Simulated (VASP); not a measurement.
Timings for Ag: PBE, r²SCAN and more

The system is a crystal of composition Ag. A relaxation of cell and atoms at the r²SCAN level (1 atom, 9×9×6 k mesh) finished in 59 s in VASP, with 1 MPI rank on an Intel Xeon 6975P-C (Granite Rapids). Every run below took under five minutes.

Starting cell: 1 atom, space group P6/mmm, edges of 2.794, 2.794 and 2.611 Å, angles of 90°, 90° and 120°, 17.65 Å³ per atom. Relaxations of cell and atoms, run with VASP 6.6.1. Settings: no spin polarisation.

Method  Basis             k mesh    Relaxed volume (Å³/atom)  Gap (eV)  Wall time  Hardware
PBE     PAW (Ag), 600 eV  9×9×6     19.46                     none      14 s       1 MPI rank, Intel Xeon Platinum 8259CL (Cascade Lake)
PBEsol  PAW (Ag), 500 eV  24×24×22  18.06                     none      2.8 min    1 MPI rank, Intel Xeon (Emerald Rapids)
r²SCAN  PAW (Ag), 600 eV  9×9×6     18.87                     none      59 s       1 MPI rank, Intel Xeon 6975P-C (Granite Rapids)

No ratio to PBE is drawn for r²SCAN, since the runs differ in hardware and settings. The cell relaxes to 18.87 Å³ per atom with r²SCAN, against 19.46 with PBE. The time of r²SCAN includes a first step with PBE, which took 4.0 s.

Each step of the r²SCAN run was launched with:
    mpirun -np 1 vasp_std > vasp.out

Each time is the wall time of a single run on a host shared with other jobs, which makes it rough. Results belong to these settings; their convergence is not shown here.
